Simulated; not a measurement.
# How long does r²SCAN take for Si3NH9?

Si3NH9 has 13 atoms, and is taken here as neutral and with spin multiplicity 1. A run at the r²SCAN-D4/def2-SVP level (113 basis functions) took 2.1 s, on 2 threads of an Intel Xeon Platinum 8259CL (Cascade Lake). Every run below took under ten seconds.

Neighbour distances: Si–Si 2.45 Å, Si–N 1.75 to 1.99 Å, Si–H 1.46 to 1.51 Å, N–H 1.01 Å. Single points, run with an electronic-structure code. Each run used 2 threads of an Intel Xeon Platinum 8259CL (Cascade Lake).
- r²SCAN-D4 (def2-SVP, 113 functions; no search from other starts): 2.1 s; energy −928.16436 hartree
- HF (STO-3G, 41 functions): 0.30 s; energy −915.73694 hartree

No cost ratio is given, since the runs differ in settings.

The r²SCAN-D4/def2-SVP run was launched with `dft run input.yaml --threads 2 --pin off --max-ram 4350MiB --events-out events.jsonl --progress --plain --runs-dir runs`.

Times are wall-clock times, each measured once on a shared host, where other jobs can slow it. The times of the program are those of a development build of December 2026. Unless noted, its times include a search for a lower state from other starts. Results belong to these settings; their convergence is not shown here.
